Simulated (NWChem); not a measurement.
# C2H5Cl2InN: results and run times by method

C2H5Cl2InN (SMILES [CH2][N](C)[In]([Cl])[Cl]) has 11 atoms, and is taken here as neutral and with spin multiplicity 2. A run at the B3LYP/def2-SVP level (129 basis functions) took 59 s in NWChem, on 1 thread of an Intel Xeon 6975P-C (Granite Rapids).

Neighbour distances: In–Cl 2.39 Å, In–N 2.36 Å, C–N 1.26 to 1.45 Å, C–H 1.09 Å. Single points with forces, computed with NWChem 7.3.0. Settings: unrestricted. Hardware for each run: 1 thread of an Intel Xeon 6975P-C (Granite Rapids).

| Method | Basis | Energy (hartree) | Dipole (D) | Wall time | Notes |
| --- | --- | --- | --- | --- | --- |
| HF | 3-21G (94 functions) | −6761.82873 | – | 44 s |  |
| B3LYP | def2-SVP (129 functions) | −1244.29391 | 6.17 | 59 s | core potential |

No cost ratio is given, since the runs differ in settings.

The B3LYP/def2-SVP run was launched with `python run.py`.

Times are wall-clock times, each measured once on a shared host, where other jobs can slow it. The results hold for the settings shown, and need not be converged.
